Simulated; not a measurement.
# Si128C127Sb: results and run times by method

The system is a supercell of composition Si128C127Sb with a charge of +1 per cell. A run at the HSE06 level (256 atoms, 1×1×1 shifted k mesh) took 4.4 min, on one NVIDIA GB300 GPU and 8 threads of an Arm Neoverse V2. Every run below took under five minutes.

Cell: 256 atoms, edges of 12.312, 10.663 and 20.152 Å, angles of 90°, 10.33 Å³ per atom. Single point with forces, populations and analysis of states, computed with an electronic-structure code. Settings: plane waves to 420 eV with PAW; a 1×1×1 shifted k mesh; no spin polarisation; symmetry off. HSE06 took 4.4 min on one NVIDIA GB300 GPU and 8 threads of an Arm Neoverse V2. Result: gap 3.21 eV, largest force 0.248 eV/Å.

Starting cell: 256 atoms, edges of 12.312, 10.663 and 20.152 Å, angles of 90°, 10.33 Å³ per atom. Its atoms' positions may differ from those above. Relaxation of the atoms, run with an electronic-structure code. Further output: populations. Settings: plane waves to 420 eV with PAW; a 1×1×1 shifted k mesh; no spin polarisation; symmetry off. PBEsol took 28 s on one NVIDIA GB300 GPU and 8 threads of an Arm Neoverse V2. Result: gap 2.22 eV.

The HSE06 run was launched with `dft run in.yaml --threads 8 --pin off --max-ram 118750MiB --runs-dir r --events-out ev --progress --plain --backend cuda --devices 0,`.

Each time is the wall time of a single run on a shared host, where other jobs can slow it. Other jobs may have used the GPU too. The times of the program are those of a development build of December 2026. Gaps lie between the cell's highest filled and lowest empty level on the k mesh. Results belong to these settings; their convergence is not shown here.
